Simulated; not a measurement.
# Timings for Y32N31Br: PBEsol and HSE06

The system is a supercell of composition Y32N31Br. A run at the HSE06 level (64 atoms, 1×1×1 shifted k mesh) took 34 s, on one NVIDIA GB200 GPU and 8 threads of an Arm Neoverse V2. Every run below took under a minute.

Cell: 64 atoms, edges of 9.713 Å, angles of 90°, 14.32 Å³ per atom. Single point with forces, populations and analysis of states, computed with an electronic-structure code. Settings: plane waves to 420 eV with PAW; a 1×1×1 shifted k mesh; spin-polarised; symmetry off. HSE06 took 34 s on one NVIDIA GB200 GPU and 8 threads of an Arm Neoverse V2. Result: gap 0.32 eV, largest force 0.151 eV/Å, net moment 2.00 μB.

At one k point in this cell, the results of HSE06 may be off.

Starting cell: 64 atoms, edges of 9.713 Å, angles of 90°, 14.32 Å³ per atom. Its atoms' positions may differ from those above. Relaxation of the atoms, run with an electronic-structure code. Further output: populations. Settings: plane waves to 420 eV with PAW; a 1×1×1 shifted k mesh; no spin polarisation; symmetry off. PBEsol took 4.8 s on one NVIDIA GB200 GPU and 8 threads of an Arm Neoverse V2. Result: gap 0.06 eV.

The HSE06 run was launched with `dft run in.yaml --threads 8 --pin off --max-ram 118750MiB --runs-dir r --events-out ev --progress --plain --backend cuda --devices 0, --max-vram 170GiB`.

Each time is the wall time of a single run on a host shared with other jobs, which makes it rough. Other jobs may have used the GPU too. The times of the program are those of a development build of December 2026. With spin, its times can include a search for a lower state. Gaps lie between the cell's highest filled and lowest empty level on the k mesh. The results hold for the settings shown, and need not be converged.
